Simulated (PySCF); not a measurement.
# The cost of calculations on SiSbNH5Cl3

SiSbNH5Cl3 has 11 atoms, and is taken here as neutral and with spin multiplicity 1. A run at the CCSD(T)/def2-SVP level (137 basis functions) needed 4.1 min in PySCF, on 2 threads of an AMD EPYC 7R43 (Zen 3). Every run below took under five minutes.

Neighbour distances: Sb–Cl 2.36 to 2.37 Å, Si–N 1.75 Å, Si–H 1.48 to 1.49 Å, N–H 1.01 Å. No bond of normal length joins SbCl3 and SiNH5, which come within 2.79 Å. Single points, run with PySCF 2.14.0. Settings: density fitting; core potential. Each one ran with 2 threads of an AMD EPYC 7R43 (Zen 3).

| Method | Basis | Energy (hartree) | Correlation energy (hartree) | HOMO–LUMO gap (eV) | Dipole (D) | Wall time | Notes |
| --- | --- | --- | --- | --- | --- | --- | --- |
| PBE-D4 | def2-TZVPP (319 functions) | −1967.56443 | – | 4.38 | 4.62 | 50 s |  |
| SVWN5 | def2-TZVPP (319 functions) | −1961.90914 | – | 4.29 | 4.66 | 34 s |  |
| r²SCAN-D4 | def2-TZVPP (319 functions) | −1968.29030 | – | 4.79 | 4.74 | 80 s |  |
| B3LYP-D4 | def2-TZVPP (319 functions) | −1968.51347 | – | 5.85 | 4.77 | 33 s |  |
| PBE0-D4 | def2-TZVPP (319 functions) | −1967.71381 | – | 6.25 | 4.74 | 33 s |  |
| ωB97M-V | def2-TZVPP (319 functions) | −1968.18285 | – | 10.10 | 4.67 | 2.7 min |  |
| PBE-QIDH | def2-TZVPP (319 functions) | −1967.15854 | – | – | – | 37 s | 25 frozen orbitals |
| MP2 | def2-TZVPP (319 functions) | −1965.54433 | −1.26766 | – | – | 14 s | 25 frozen orbitals |
| CCSD(T) | def2-SVP (137 functions) | −1964.49851 | −0.88519 | – | – | 4.1 min | 25 frozen orbitals |

With matching settings and hardware, ωB97M-V/def2-TZVPP took about 3.2 times as long as PBE-D4/def2-TZVPP, PBE-QIDH/def2-TZVPP about 0.74 times and MP2/def2-TZVPP about 0.29 times. A ratio under one can come from fewer iterations or a quieter host. No ratio to PBE-D4/def2-TZVPP is drawn for CCSD(T)/def2-SVP, since the runs differ in settings.

The CCSD(T)/def2-SVP run was launched with `python input.py`.

Each time is the wall time of a single run on a host shared with other jobs, which makes it rough. Results belong to these settings; their convergence is not shown here.
